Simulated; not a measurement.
The cost of calculations on C2H4SSi

C2H4SSi (SMILES CC=[Si]=S) has 8 atoms, and is taken here as neutral and with spin multiplicity 1. A run at the CCSD(T)/def2-TZVPP level (202 basis functions) needed 60 s, on 2 threads of an Arm Neoverse V2. Every run below took under five minutes.

Neighbour distances: Si–S 1.93 Å, Si–C 1.69 Å, C–C 1.50 Å, C–H 1.09 Å. Single points, computed with an electronic-structure code. Settings: def2-TZVPP (202 functions). Each one ran with 2 threads of an Arm Neoverse V2.

Method     Energy (hartree)  Correlation energy (hartree)  HOMO–LUMO gap (eV)  Wall time  Notes
PBE-D4     −765.89096        –                             –                   2.2 s
r²SCAN-D4  −766.20748        –                             –                   5.5 s
B3LYP-D4   −766.35879        –                             –                   3.1 s
PBE0-D4    −765.95408        –                             4.28                3.4 s
ωB97M-V    −766.22461        –                             –                   10 s
CCSD(T)    −765.20972        −0.68642                      –                   60 s       12 frozen orbitals

With matching settings and hardware, r²SCAN-D4 took about 2.4 times as long as PBE-D4, ωB97M-V about 4.4 times and CCSD(T) about 27 times.

The CCSD(T) run was launched with:
    dft run in.yaml --threads 2 --pin off --events-out ev --progress --plain --max-ram 4352MiB

Each time is the wall time of a single run on a shared host, where other jobs can slow it. The program was a development build of December 2026, and later builds may differ in speed. Unless noted, its times include a search for a lower state from other starts. Results belong to these settings; their convergence is not shown here.
